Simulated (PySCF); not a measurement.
# CH8BN3Si2: results and run times by method

CH8BN3Si2 (SMILES N#C[SiH2]N([SiH3])BN) has 15 atoms, and is taken here as neutral and with spin multiplicity 1. An NMR calculation at the PBE0/def2-SVPD level (212 basis functions) took 26 s in PySCF, on 1 thread of an Arm Neoverse V2. Every run below took under a minute.

Neighbour distances include: Si–N 1.74 to 1.75 Å, Si–C 1.87 Å, C–N 1.15 Å, B–N 1.39 to 1.44 Å. NMR calculations, run with PySCF 2.14.0 (with in-house routines). Settings: density fitting. Hardware for each run: 1 thread of an Arm Neoverse V2.

| Method | Basis | Mean C shielding (ppm) | Mean H shielding (ppm) | HOMO–LUMO gap (eV) | Wall time |
| --- | --- | --- | --- | --- | --- |
| revPBE | pcSseg-1 (173 functions) | 64.1 | 27.18 | 4.75 | 27 s |
| PBE0 | def2-SVPD (212 functions) | 78.2 | 27.21 | 6.93 | 26 s |

No cost ratio is given, since the runs differ in settings.

Each time is the wall time of a single run on a host shared with other jobs, which makes it rough. Results belong to these settings; their convergence is not shown here.
